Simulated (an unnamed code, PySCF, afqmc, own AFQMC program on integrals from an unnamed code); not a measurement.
# Timings for CH: PBE, full CI and more

CH has 2 atoms, and is taken here with a charge of +1 and with spin multiplicity 1. A run at the full CI/cc-pVQZ level (85 basis functions) finished in 14 s in the unnamed code, on 1 thread of an Intel Xeon Platinum 8581C (Emerald Rapids).

Neighbour distances: C–H 1.14 Å. The geometry need not be a minimum. Single points, computed with the unnamed code.

| Method | Basis | Energy (hartree) | Correlation energy (hartree) | Wall time | Hardware | Notes |
| --- | --- | --- | --- | --- | --- | --- |
| LDA | cc-pVQZ (85 functions) | −37.68752 | – | 0.45 s | 1 thread, Intel Xeon Platinum 8581C (Emerald Rapids) | unrestricted |
| PBE | cc-pVQZ (85 functions) | −38.03025 | – | 0.72 s | 1 thread, Intel Xeon Platinum 8581C (Emerald Rapids) | unrestricted |
| r²SCAN | cc-pVQZ (85 functions) | −38.06167 | – | 1.2 s | 1 thread, Intel Xeon Platinum 8581C (Emerald Rapids) | unrestricted |
| HF | cc-pVQZ (85 functions) | −37.91947 | – | 1.1 s | 1 thread, Intel Xeon Platinum 8581C (Emerald Rapids) | unrestricted |
| B3LYP | cc-pVQZ (85 functions) | −38.09626 | – | 1.1 s | 1 thread, Intel Xeon Platinum 8581C (Emerald Rapids) | unrestricted |
| HSE06 | cc-pVQZ (85 functions) | −38.03733 | – | 0.87 s | 1 thread, Intel Xeon Platinum 8581C (Emerald Rapids) | unrestricted |
| ωB97M-V | cc-pVQZ (85 functions) | −38.08441 | – | 1.8 s | 1 thread, Intel Xeon Platinum 8581C (Emerald Rapids) | unrestricted |
| B2PLYP | cc-pVQZ (85 functions) | −38.06432 | – | 1.1 s | 1 thread, Intel Xeon Platinum 8581C (Emerald Rapids) | 1 frozen orbital; unrestricted |
| MP2 | aug-cc-pVDZ (32 functions) | −37.97100 | −0.06975 | 0.09 s | 1 thread, AMD EPYC 9R45 (Zen 5) | 1 frozen orbital |
| RPA@PBE | cc-pVQZ (85 functions) | −38.10912 | −0.19773 | 1.1 s | 1 thread, Intel Xeon Platinum 8581C (Emerald Rapids) | 1 frozen orbital; unrestricted |
| SC-NEVPT2(2,3) | 6-31G* (17 functions) | −37.97746 | – | 0.09 s | 1 thread, Intel Xeon Platinum 8581C (Emerald Rapids) | frozen core; no search from other starts; also forces |
| CCSD(T) | cc-pVTZ-DK (44 functions) | −38.03858 | −0.11637 | 0.24 s | 1 thread, AMD EPYC 9R45 (Zen 5) | 1 frozen orbital; unrestricted; no search from other starts |
| CCSDT(Q) | cc-pVQZ (85 functions) | −38.03051 | −0.12137 | 5.5 s | 1 thread, Intel Xeon Platinum 8581C (Emerald Rapids) | 1 frozen orbital |
| full CI | cc-pVTZ (44 functions) | −38.02411 | – | 1.6 s | 1 × NVIDIA H100 + 1 thread, AMD EPYC 7R13 (Zen 3) | 1 frozen orbital |
| full CI | cc-pVQZ (85 functions) | −38.03055 | – | 14 s | 1 thread, Intel Xeon Platinum 8581C (Emerald Rapids) | 1 frozen orbital |

On like hardware and at like settings, full CI/cc-pVQZ took about 2.5 times as long as CCSDT(Q)/cc-pVQZ. No ratio to CCSDT(Q)/cc-pVQZ is drawn for full CI/cc-pVTZ, since the runs differ in hardware and settings. ⟨S²⟩ of the unrestricted determinant reaches 0.53, against 0.00 for a pure spin state.

Neighbour distances at the start: C–H 1.14 Å. Geometry optimisations, run with the unnamed code.

| Method | Basis | Energy (hartree) | Correlation energy (hartree) | Wall time | Hardware | Notes |
| --- | --- | --- | --- | --- | --- | --- |
| PBE-D4 | def2-TZVPP (45 functions) | −38.02598 | – | 0.83 s | 1 thread, AMD EPYC 9R14 (Zen 4) |  |
| r²SCAN-D4 | def2-TZVPP (45 functions) | −38.05211 | – | 1.1 s | 1 thread, AMD EPYC 9R14 (Zen 4) |  |
| B3LYP-D4 | def2-TZVPP (45 functions) | −38.09294 | – | 0.73 s | 1 thread, AMD EPYC 9R14 (Zen 4) |  |
| B2PLYP | def2-TZVPP (45 functions) | −38.06112 | – | 1.6 s | 1 thread, AMD EPYC 9R14 (Zen 4) | 1 frozen orbital |
| MP2 | def2-TZVPP (45 functions) | −37.99198 | −0.08373 | 0.67 s | 1 thread, AMD EPYC 9R14 (Zen 4) | 1 frozen orbital |
| CCSD(T) | cc-pV(T+d)Z | −38.02362 | −0.11619 | 3.7 s | 2 threads, Intel Xeon at 2.5 GHz (Skylake/Cascade Lake) | 1 frozen orbital |

No ratio to PBE-D4/def2-TZVPP is drawn for the higher levels, because of different hardware or settings or possibly different numbers of steps.

Neighbour distances: C–H 1.14 Å. The geometry need not be a minimum. Single points, run with afqmc (an in-house AFQMC program). Settings: cc-pVTZ (44 functions); 4 correlated electrons; integrals made beforehand.

| Method | Energy (hartree) | Hardware | Notes |
| --- | --- | --- | --- |
| AFQMC/CISD | −38.02420 | 1 thread, AMD EPYC 9R45 (Zen 5) | phaseless, with the CISD trial state; statistical error 0.26 millihartree |
| AFQMC/CISD | −38.02395 | 1 × NVIDIA H100 + 2 threads, AMD EPYC 7R13 (Zen 3) | phaseless, with the CISD trial state; statistical error 0.04 millihartree |

Another geometry was used too. Neighbour distances: C–H 1.11 Å. Single points, computed with PySCF 2.14.0. Settings: cc-pVDZ (19 functions). Hardware for each run: 1 thread of an Arm Neoverse V2.

| Method | Energy (hartree) | Correlation energy (hartree) | HOMO–LUMO gap (eV) | Notes |
| --- | --- | --- | --- | --- |
| PBE | −38.01614 | – | 2.15 |  |
| r²SCAN | −38.04332 | – | 2.97 |  |
| B3LYP | −38.08285 | – | 4.81 |  |
| B2PLYP | −38.04761 | – | – | 1 frozen orbital |
| MP2 | −37.96888 | −0.06812 | – | 1 frozen orbital |
| CISD | −37.99734 | −0.09657 | – | 1 frozen orbital |
| CCSD(T) | −38.00131 | −0.10054 | – | 1 frozen orbital |
| CCSDT(Q) | −38.00177 | −0.10101 | – | 1 frozen orbital |

No ratio to PBE is drawn for the higher levels, because of a very short run. CCSDT(Q) lies 0.46 millihartree below CCSD(T).

The full CI/cc-pVQZ run was launched with `dft run in.yaml --threads 1 --pin off --events-out ev --progress --plain --max-ram 2393MiB`.

Times are wall-clock times, each measured once on a host shared with other jobs, which makes it rough. Other jobs may have used the GPU too. The unnamed code was a development build of December 2026, and later builds may differ in speed. Unless noted, its times include a search for a lower state from other starts. The results hold for the settings shown, and need not be converged.
